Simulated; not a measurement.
# C2H2OS2: results and run times by method

C2H2OS2 (SMILES S=COC=S) has 7 atoms, and is taken here as neutral and with spin multiplicity 1. A run at the CCSD(T)/def2-TZVPP level (205 basis functions) took 85 s, on 2 threads of an AMD EPYC 7B13 (Zen 3). Every run below took under five minutes.

Neighbour distances: C–S 1.60 Å, C–O 1.35 Å, C–H 1.09 Å. Single points, computed with an electronic-structure code. Each one ran with 2 threads of an AMD EPYC 7B13 (Zen 3).

| Method | Basis | Energy (hartree) | Correlation energy (hartree) | HOMO–LUMO gap (eV) | Dipole (D) | Wall time | Notes |
| --- | --- | --- | --- | --- | --- | --- | --- |
| BLYP-D4 | def2-TZVPP (205 functions) | −949.04524 | – | 2.14 | – | 2.3 s |  |
| revPBE-D4 | def2-TZVPP (205 functions) | −948.89945 | – | 2.17 | – | 2.5 s |  |
| B97M-V | def2-TZVPP (205 functions) | −948.83688 | – | 2.62 | – | 8.5 s |  |
| r²SCAN-D4 | def2-TZVPP (205 functions) | −948.92802 | – | 2.47 | 2.30 | 4.9 s | also forces |
| HSE06-D4 | def2-TZVPP (205 functions) | −948.59233 | – | 3.47 | – | 3.7 s |  |
| PBE0-D4 | def2-TZVPP (205 functions) | −948.61422 | – | 4.24 | – | 3.6 s |  |
| r²SCAN0-D4 | def2-TZVPP (205 functions) | −948.88942 | – | 4.45 | – | 5.5 s |  |
| PBE-QIDH | def2-TZVPP (205 functions) | −948.40771 | – | – | – | 7.5 s | 13 frozen orbitals |
| MP2 | def2-QZVPP (371 functions) | −947.83427 | −0.95408 | – | – | 22 s | 13 frozen orbitals |
| RPA@PBE | def2-TZVPP (205 functions) | −948.20103 | −1.41626 | – | – | 5.5 s | 13 frozen orbitals |
| CCSD(T) | def2-TZVPP (205 functions) | −947.81670 | −0.96554 | – | – | 85 s | 13 frozen orbitals |

With matching settings and hardware, PBE-QIDH/def2-TZVPP took about 3.3 times as long as BLYP-D4/def2-TZVPP, RPA@PBE/def2-TZVPP about 2.4 times and CCSD(T)/def2-TZVPP about 37 times. No ratio to BLYP-D4/def2-TZVPP is drawn for r²SCAN-D4/def2-TZVPP or MP2/def2-QZVPP, since the runs differ in settings.

The CCSD(T)/def2-TZVPP run was launched with `dft run in.yaml --threads 2 --pin off --events-out ev --progress --plain --max-ram 4352MiB`.

Each time is the wall time of a single run on a shared host, where other jobs can slow it. The program was a development build of December 2026, and later builds may differ in speed. Unless noted, its times include a search for a lower state from other starts. Results belong to these settings; their convergence is not shown here.
